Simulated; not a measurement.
# The cost of calculations on C10H8I2N2Ni

C10H8I2N2Ni has 23 atoms, and is taken here as neutral and with spin multiplicity 3, which need not be its ground state. A run at the RPA@PBE/def2-TZVP level (565 basis functions) finished in 10 s, on one NVIDIA H100 GPU and 2 threads of an AMD EPYC 7R13 (Zen 3), building on an earlier run. Every run below took under a minute.

Neighbour distances include: Ni–I 2.51 Å, Ni–N 1.95 Å, C–N 1.35 to 1.36 Å, C–C 1.40 to 1.47 Å. Single points, computed with an electronic-structure code. Settings: unrestricted; no search from other starts. Each run used one NVIDIA H100 GPU and 2 threads of an AMD EPYC 7R13 (Zen 3).

| Method | Basis | Energy (hartree) | Correlation energy (hartree) | Wall time | Notes |
| --- | --- | --- | --- | --- | --- |
| BLYP-D4 | def2-TZVP (565 functions) | −2599.35151 | – | 4.5 s | density fitting; core potential; started from an earlier run |
| PBE-D4 | def2-TZVP (565 functions) | −2598.64178 | – | 4.4 s | density fitting; core potential; started from an earlier run |
| r²SCAN-D4 | def2-TZVP (565 functions) | −2599.44406 | – | 7.0 s | density fitting; core potential; started from an earlier run |
| HF | STO-3G (140 functions) | −15677.95572 | – | 6.0 s |  |
| LC-ωPBE | def2-TZVP (565 functions) | −2598.95468 | – | 9.0 s | density fitting; core potential; started from an earlier run |
| PBE0-D4 | def2-TZVP (565 functions) | −2598.70761 | – | 7.0 s | density fitting; core potential; started from an earlier run |
| ωB97M-V | def2-TZVP (565 functions) | −2599.17551 | – | 16 s | density fitting; core potential; started from an earlier run |
| MP2 | def2-TZVP (565 functions) | −2596.19553 | −3.42945 | 11 s | 25 frozen orbitals; core potential; started from an earlier run |
| RPA@PBE | def2-TZVP (565 functions) | −2597.54771 | −5.11084 | 10 s | 25 frozen orbitals; core potential; started from an earlier run |

No ratio to PBE-D4/def2-TZVP is drawn for the higher levels, because of different settings or a start from an earlier run. ⟨S²⟩ of the unrestricted determinant reaches 4.05, against 2.00 for a pure spin state.

The RPA@PBE/def2-TZVP run was launched with `dft run in.yaml --threads 2 --pin off --events-out ev --progress --plain --max-ram 22528MiB --backend cuda --devices 0, --max-vram 18GiB`.

Each time is the wall time of a single run on a shared host, where other jobs can slow it. Other jobs may have used the GPU too. The program was a development build of December 2026, and later builds may differ in speed. Results belong to these settings; their convergence is not shown here.
